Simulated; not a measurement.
# How long does CCSD(T) take for C3H8OSi3?

C3H8OSi3 (SMILES C#C[SiH](C=O)[SiH2][SiH3]) has 15 atoms, and is taken here as neutral and with spin multiplicity 1. A run at the CCSD(T)/def2-SVP level (150 basis functions) finished in 73 s, on 2 threads of an Intel Xeon at 2.5 GHz (Skylake/Cascade Lake). Every run below took under five minutes.

Neighbour distances include: Si–Si 2.35 to 2.36 Å, Si–C 1.83 to 1.94 Å, C–O 1.21 Å, C–C 1.22 Å. Single points, computed with an electronic-structure code. Each run used 2 threads of an Intel Xeon at 2.5 GHz (Skylake/Cascade Lake).

| Method | Basis | Energy (hartree) | Correlation energy (hartree) | Wall time | Notes |
| --- | --- | --- | --- | --- | --- |
| MP2 | def2-TZVPP (362 functions) | −1061.00155 | −1.05159 | 54 s | 19 frozen orbitals |
| CCSD(T) | def2-SVP (150 functions) | −1060.38176 | −0.96298 | 73 s | 19 frozen orbitals |

No cost ratio is given, since the runs differ in settings.

Another geometry was used too. Neighbour distances include: Si–Si 2.32 Å, Si–C 1.85 to 1.93 Å, C–O 1.21 Å, C–C 1.20 Å. Single point, run with an electronic-structure code. Settings: def2-SVP (150 functions); no search from other starts. r²SCAN-D4 took 6.3 s on 2 threads of an Intel Xeon at 2.5 GHz (Skylake/Cascade Lake). Result: energy −1062.12765 hartree, HOMO–LUMO gap 3.24 eV.

The CCSD(T)/def2-SVP run was launched with `dft run input.yaml --threads 2 --pin off --max-ram 5220MiB --events-out events.jsonl --progress --plain --runs-dir runs`.

Each time is the wall time of a single run on a host shared with other jobs, which makes it rough. The times of the program are those of a development build of December 2026. Unless noted, its times include a search for a lower state from other starts. The results hold for the settings shown, and need not be converged.
